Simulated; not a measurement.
# Timings for C2H4BO: PBE, CCSD(T) and more

C2H4BO has 8 atoms, and is taken here with a charge of +1 and with spin multiplicity 1. A run at the CCSD(T)/def2-TZVPP level (180 basis functions) finished in 29 s, on 2 threads of an Intel Xeon Platinum 8259CL (Cascade Lake). Every run below took under a minute.

Neighbour distances: C–O 1.55 to 1.62 Å, B–C 1.38 to 1.54 Å, O–H 0.98 Å, C–H 1.07 to 1.09 Å. Single points, run with an electronic-structure code. Settings: def2-TZVPP (180 functions). Each run used 2 threads of an Intel Xeon Platinum 8259CL (Cascade Lake).
- PBE-D4: 1.6 s; energy −178.07171 hartree
- r²SCAN-D4: 2.8 s; energy −178.18694 hartree
- B3LYP-D4: 2.4 s; energy −178.30179 hartree
- PBE0-D4: 2.1 s; energy −178.07875 hartree, HOMO–LUMO gap 4.46 eV
- ωB97M-V: 6.5 s; energy −178.22141 hartree
- CCSD(T) (4 frozen orbitals): 29 s; energy −177.91999 hartree, correlation energy −0.69542 hartree

With matching settings and hardware, r²SCAN-D4 took about 1.8 times as long as PBE-D4, ωB97M-V about 4.1 times and CCSD(T) about 18 times.

The CCSD(T) run was launched with `dft run in.yaml --threads 2 --pin off --events-out ev --progress --plain --max-ram 4352MiB`.

Each time is the wall time of a single run on a host shared with other jobs, which makes it rough. The program was a development build of December 2026, and later builds may differ in speed. Unless noted, its times include a search for a lower state from other starts. Results belong to these settings; their convergence is not shown here.
